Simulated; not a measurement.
# The cost of calculations on GaSi7O16

The system is a supercell of composition GaSi7O16. A run at the HSE06 level (24 atoms, 1×1×1 shifted k mesh) finished in 21 s, on 8 threads of an Intel Xeon 6975P-C (Granite Rapids), building on an earlier run.

Cell: 24 atoms, edges of 8.726, 8.726 and 7.186 Å, angles of 65.7°, 65.7° and 48.6°, 15.27 Å³ per atom. Single points with forces, computed with an electronic-structure code. Settings: a 1×1×1 shifted k mesh; spin-polarised; total moment held. Hardware for each run: 8 threads of an Intel Xeon 6975P-C (Granite Rapids).

| Method | Basis | Gap (eV) | Largest force (eV/Å) | Net moment (μB) | Wall time | Notes |
| --- | --- | --- | --- | --- | --- | --- |
| LDA | PAW (an earlier set), 420 eV | 0.18 | 0.479 | 1.00 | 2.7 s |  |
| PBE | PAW (an earlier set), 550 eV | 0.19 | 0.031 | 1.00 | 4.0 s |  |
| r²SCAN | PAW (an earlier set), 500 eV | 0.21 | 0.344 | 1.00 | 5.0 s |  |
| HSE06 | PAW (an earlier set), 420 eV | 0.63 | 0.701 | 1.00 | 21 s | started from an earlier run; also populations, field gradients and analysis of states |

No ratio to PBE is drawn for r²SCAN or HSE06, since the runs differ in settings. The gap is 0.45 eV wider with HSE06 than with LDA. At one k point in this cell, the results of HSE06 may be off.

The HSE06 run was launched with `dft run input.yaml --threads 8 --pin off --max-ram 18841MiB --backend cpu --events-out ev --progress --plain --runs-dir out`.

Times are wall-clock times, each measured once on a host shared with other jobs, which makes it rough. The times of the program are those of a development build of December 2026. With spin, its times can include a search for a lower state. Gaps lie between the cell's highest filled and lowest empty level on the k mesh. The 1×1×1 mesh is coarse, and a denser one would cost more. Results belong to these settings; their convergence is not shown here.
